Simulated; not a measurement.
# The cost of calculations on InSi2H2SF

InSi2H2SF has 7 atoms, and is taken here as neutral and with spin multiplicity 1. A run at the CCSD(T)/def2-SVP level (104 basis functions) took 5.1 s, on 2 threads of an Intel Xeon 6975P-C (Granite Rapids). Every run below took under ten seconds.

Neighbour distances include: In–S 2.85 Å, In–Si 2.96 Å, Si–S 2.15 to 2.49 Å, Si–Si 2.29 Å. Single points, run with an electronic-structure code. Settings: core potential. Hardware for each run: 2 threads of an Intel Xeon 6975P-C (Granite Rapids).
- PBE0 (def2-TZVPD, 246 functions; also forces): 8.1 s; energy −1268.08372 hartree, HOMO–LUMO gap 4.16 eV, dipole 2.51 D
- MP2 (def2-TZVPP, 235 functions; 20 frozen orbitals): 6.0 s; energy −1266.32341 hartree, correlation energy −0.92726 hartree
- CCSD(T) (def2-SVP, 104 functions; 20 frozen orbitals): 5.1 s; energy −1265.54856 hartree, correlation energy −0.63073 hartree

No ratio to PBE0/def2-TZVPD is drawn for MP2/def2-TZVPP or CCSD(T)/def2-SVP, since the runs differ in settings.

Another geometry was used too. Neighbour distances include: In–S 2.69 Å, In–Si 3.07 Å, Si–S 2.19 to 2.42 Å, Si–Si 2.30 Å. Single point, computed with an electronic-structure code. Settings: def2-SVP (104 functions); no search from other starts; core potential. r²SCAN-D4 took 1.3 s on 2 threads of an Intel Xeon 6975P-C (Granite Rapids). Result: energy −1268.02540 hartree, HOMO–LUMO gap 3.61 eV.

The CCSD(T)/def2-SVP run was launched with `dft run input.yaml --threads 2 --pin off --max-ram 4350MiB --events-out events.jsonl --progress --plain --runs-dir runs`.

Each time is the wall time of a single run on a shared host, where other jobs can slow it. The times of the program are those of a development build of December 2026. Unless noted, its times include a search for a lower state from other starts. Results belong to these settings; their convergence is not shown here.
